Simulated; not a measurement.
# What PBE and r²SCAN cost for KNbF4

The system is a crystal of composition KNbF4. A run at the r²SCAN level (6 atoms, 6×6×12 k mesh) needed 19 s, on 1 thread of an Intel Xeon 6975P-C (Granite Rapids).

Starting cell: 6 atoms, space group Cmmm, edges of 5.364, 5.364 and 3.448 Å, angles of 90°, 90° and 91.3°, 16.53 Å³ per atom. Relaxation of cell and atoms, run with an electronic-structure code. Settings: plane waves to 420 eV with PAW; a 2×2×4 k mesh; no spin polarisation. PBE took 15 s on 1 thread of an Intel Xeon 6975P-C (Granite Rapids). Result: relaxed volume 17.14 Å³/atom, gap 0.37 eV.

Another cell: 6 atoms, space group Cmmm, edges of 5.978, 5.978 and 2.838 Å, angles of 90°, 90° and 91.9°, 16.89 Å³ per atom. Single point with forces and stress, run with an electronic-structure code. Settings: plane waves to 500 eV with PAW; a 6×6×12 k mesh; no spin polarisation. r²SCAN took 19 s on 1 thread of an Intel Xeon 6975P-C (Granite Rapids). Result: gap 0.46 eV, pressure −2.5 GPa, largest force 0.136 eV/Å.

The r²SCAN run was launched with `dft run input.yaml --threads 1 --pin off --max-ram 2560MiB --backend cpu --events-out ev --progress --plain --runs-dir out`.

Times are wall-clock times, each measured once on a host shared with other jobs, which makes it rough. The times of the program are those of a development build of December 2026. Gaps are read on the k mesh, which can miss the band edges. The results hold for the settings shown, and need not be converged.
